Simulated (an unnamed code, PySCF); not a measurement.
# Timings for C6H7ClO: r²SCAN and more

C6H7ClO (SMILES ClCC1C=COC=C1) has 15 atoms, and is taken here as neutral and with spin multiplicity 1.

Neighbour distances: C–Cl 1.78 Å, C–O 1.36 Å, C–C 1.32 to 1.54 Å, C–H 1.08 to 1.10 Å. Single points, run with the unnamed code. Each one ran with 4 threads of an Arm Neoverse V1.
- r²SCAN-D4 (def2-SVP, 151 functions; no search from other starts): 2.4 s; energy −767.65576 hartree
- HF (STO-3G, 51 functions): 0.24 s; energy −756.88584 hartree

No cost ratio is given, since the runs differ in settings.

Neighbour distances: C–Cl 1.78 Å, C–O 1.36 Å, C–C 1.32 to 1.54 Å, C–H 1.08 to 1.10 Å. NMR calculation with field gradients, computed with PySCF 2.14.0 (with in-house routines). Settings: pcSseg-1 (178 functions); density fitting; PBE0. Result: mean C shielding 84.7 ppm, mean H shielding 27.04 ppm, HOMO–LUMO gap 6.40 eV.

The r²SCAN-D4/def2-SVP run was launched with `dft run input.yaml --threads 4 --pin off --max-ram 7830MiB --events-out events.jsonl --progress --plain --runs-dir runs`.

Each time is the wall time of a single run on a shared host, where other jobs can slow it. The times of the unnamed code are those of a development build of December 2026. Unless noted, its times include a search for a lower state from other starts. Results belong to these settings; their convergence is not shown here.
